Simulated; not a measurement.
# Cd31SbS32 at 2 levels of theory: results, times and hardware

The system is a supercell of composition Cd31SbS32 with a charge of +2 per cell. A run at the HSE06 level (64 atoms, 1×1×1 shifted k mesh) finished in 66 s, on one NVIDIA GB200 GPU and 8 threads of an Arm Neoverse V2. Every run below took under five minutes.

Cell: 64 atoms, edges of 11.649 Å, angles of 90°, 24.70 Å³ per atom. Single point with forces, populations and analysis of states, run with an electronic-structure code. Settings: plane waves to 420 eV with PAW; a 1×1×1 shifted k mesh; spin-polarised; symmetry off. HSE06 took 66 s on one NVIDIA GB200 GPU and 8 threads of an Arm Neoverse V2. Result: largest force 0.323 eV/Å.

At one k point in this cell, the results of HSE06 may be off.

Starting cell: 64 atoms, edges of 11.649 Å, angles of 90°, 24.70 Å³ per atom. Its atoms' positions may differ from those above. Relaxation of the atoms, computed with an electronic-structure code. Further output: populations. Settings: plane waves to 420 eV with PAW; a 1×1×1 shifted k mesh; spin-polarised; symmetry off. PBEsol took 4.9 s on one NVIDIA GB200 GPU and 8 threads of an Arm Neoverse V2. Result: gap 0.26 eV, net moment 1.00 μB.

The HSE06 run was launched with `dft run in.yaml --threads 8 --pin off --max-ram 118750MiB --runs-dir r --events-out ev --progress --plain --backend cuda --devices 0, --max-vram 170GiB`.

Each time is the wall time of a single run on a shared host, where other jobs can slow it. Other jobs may have used the GPU too. The times of the program are those of a development build of December 2026. With spin, its times can include a search for a lower state. Gaps lie between the cell's highest filled and lowest empty level on the k mesh. Results belong to these settings; their convergence is not shown here.
